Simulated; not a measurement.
# The cost of calculations on CH4KNS

CH4KNS has 8 atoms, and is taken here as neutral and with spin multiplicity 1. A run at the CCSD(T)/def2-TZVP level (156 basis functions) finished in 34 s, on 2 threads of an Arm Neoverse V1. Every run below took under a minute.

Neighbour distances include: K–S 2.90 Å, K–N 2.73 Å, C–N 1.27 Å, K–H 2.73 Å. Single points, computed with an electronic-structure code. Each one ran with 2 threads of an Arm Neoverse V1.
- PBE0 (def2-TZVPD, 192 functions; also forces): 6.3 s; energy −1093.03037 hartree, HOMO–LUMO gap 3.89 eV, dipole 8.86 D
- CCSD(T) (def2-TZVP, 156 functions; 12 frozen orbitals): 34 s; energy −1092.19154 hartree, correlation energy −0.78634 hartree

No ratio is drawn from the two times, since the runs differ in settings.

The CCSD(T)/def2-TZVP run was launched with `dft run input.yaml --threads 2 --pin off --max-ram 4350MiB --events-out events.jsonl --progress --plain --runs-dir runs`.

Each time is the wall time of a single run on a shared host, where other jobs can slow it. The program was a development build of December 2026, and later builds may differ in speed. Unless noted, its times include a search for a lower state from other starts. The results hold for the settings shown, and need not be converged.
